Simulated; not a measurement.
Timings for C8H5Cl: r²SCAN and PBE0

C8H5Cl (SMILES C#Cc1cccc(Cl)c1) has 14 atoms, and is taken here as neutral and with spin multiplicity 3, which need not be its ground state. A run at the PBE0/def2-SVPD level (227 basis functions) finished in 28 s, on 4 threads of an Arm Neoverse V1.

Neighbour distances: C–Cl 1.73 Å, C–C 1.21 to 1.43 Å, C–H 1.07 to 1.09 Å. Single point, computed with an electronic-structure code. Settings: def2-SVPD (227 functions); unrestricted. PBE0 took 28 s on 4 threads of an Arm Neoverse V1. Result: energy −766.99527 hartree.

Another geometry was used too. Neighbour distances: C–Cl 1.73 Å, C–C 1.20 to 1.42 Å, C–H 1.05 to 1.08 Å. Single point, run with an electronic-structure code. Settings: def2-SVP (155 functions); unrestricted; no search from other starts. r²SCAN-D4 took 6.9 s on 4 threads of an Arm Neoverse V1. Result: energy −767.28639 hartree.

The PBE0/def2-SVPD run was launched with:
    dft run input.yaml --threads 4 --pin off --max-ram 7830MiB --events-out events.jsonl --progress --plain --runs-dir runs

Each time is the wall time of a single run on a host shared with other jobs, which makes it rough. The program was a development build of December 2026, and later builds may differ in speed. Unless noted, its times include a search for a lower state from other starts. Results belong to these settings; their convergence is not shown here.
